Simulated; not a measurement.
# The cost of calculations on Cs3Hg3P2

The system is a crystal of composition Cs3Hg3P2. A run at the r²SCAN level (8 atoms, 6×6×6 k mesh) needed 2.8 min, on 1 thread of an Intel Xeon Platinum 8259CL (Cascade Lake). Every run below took under five minutes.

Cell: 8 atoms, space group I4/mmm, edges of 8.973 Å, angles of 134.1°, 134.1° and 67°, 45.84 Å³ per atom. Single points with forces and stress, run with an electronic-structure code. Settings: a 6×6×6 k mesh; no spin polarisation. Each run used 1 thread of an Intel Xeon Platinum 8259CL (Cascade Lake).

| Method | Basis | Gap (eV) | Pressure (GPa) | Largest force (eV/Å) | Wall time | Notes |
| --- | --- | --- | --- | --- | --- | --- |
| PBE | PAW, 420 eV | none | 0.0 | 0.004 | 2.6 min | also DOS, populations and fields on a grid |
| r²SCAN | PAW, 500 eV | none | −0.6 | 0.202 | 2.8 min |  |

No cost ratio is given, since the runs differ in settings.

The r²SCAN run was launched with `dft run input.yaml --threads 1 --pin off --max-ram 2560MiB --backend cpu --events-out ev --progress --plain --runs-dir out`.

Each time is the wall time of a single run on a host shared with other jobs, which makes it rough. The program was a development build of December 2026, and later builds may differ in speed. Results belong to these settings; their convergence is not shown here.
